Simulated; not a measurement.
# The cost of calculations on CuAl15HO24

The system is a supercell of composition CuAl15HO24. A run at the HSE06 level (41 atoms, 1×1×1 shifted k mesh) needed 36 s, on one NVIDIA H100 GPU and 2 threads of an AMD EPYC 7R13 (Zen 3), building on an earlier run. Every run below took under a minute.

Cell: 41 atoms, edges of 5.181, 10.361 and 10.361 Å, angles of 55.3°, 8.54 Å³ per atom. Single points with forces, run with an electronic-structure code. Settings: a 1×1×1 shifted k mesh; spin-polarised; total moment held. Hardware for each run: one NVIDIA H100 GPU and 2 threads of an AMD EPYC 7R13 (Zen 3).

| Method | Basis | Gap (eV) | Largest force (eV/Å) | Net moment (μB) | Wall time | Notes |
| --- | --- | --- | --- | --- | --- | --- |
| PBE | PAW (an earlier set), 550 eV | 0.28 | 0.012 | 1.00 | 5.1 s |  |
| r²SCAN | PAW (an earlier set), 500 eV | 0.89 | 0.442 | 1.00 | 5.5 s |  |
| HSE06 | PAW (an earlier set), 420 eV | 3.69 | 0.543 | 1.00 | 36 s | started from an earlier run; also populations, field gradients and analysis of states |

No ratio to PBE is drawn for r²SCAN or HSE06, since the runs differ in settings.

Each time is the wall time of a single run on a host shared with other jobs, which makes it rough. Other jobs may have used the GPU too. The program was a development build of December 2026, and later builds may differ in speed. With spin, its times can include a search for a lower state. Gaps lie between the cell's highest filled and lowest empty level on the k mesh. The 1×1×1 mesh is coarse, and a denser one would cost more. The results hold for the settings shown, and need not be converged.
